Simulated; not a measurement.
# What PBE and PBE0 cost for CaI2

CaI2 has 3 atoms, and is taken here as neutral and with spin multiplicity 3, which need not be its ground state. A run at the PBE0-D4/def2-TZVP level (136 basis functions) took 4.0 s, on 4 threads of an Arm Neoverse V1. Every run below took under ten seconds.

Neighbour distances: I–I 3.36 Å, Ca–I 2.85 Å. Single points, computed with an electronic-structure code. Settings: def2-TZVP (136 functions); unrestricted; no search from other starts; core potential. Each one ran with 4 threads of an Arm Neoverse V1.
- PBE-D4 (started from an earlier run): 2.0 s; energy −1272.82320 hartree
- r²SCAN-D4 (started from an earlier run): 6.0 s; energy −1273.26360 hartree
- PBE0-D4: 4.0 s; energy −1272.91875 hartree

No ratio to PBE-D4 is drawn for r²SCAN-D4 or PBE0-D4, because of different settings or a start from an earlier run.

The PBE0-D4 run was launched with `dft run in.yaml --threads 4 --pin off --events-out ev --progress --plain --max-ram 3916MiB`.

Each time is the wall time of a single run on a host shared with other jobs, which makes it rough. The times of the program are those of a development build of December 2026. Results belong to these settings; their convergence is not shown here.
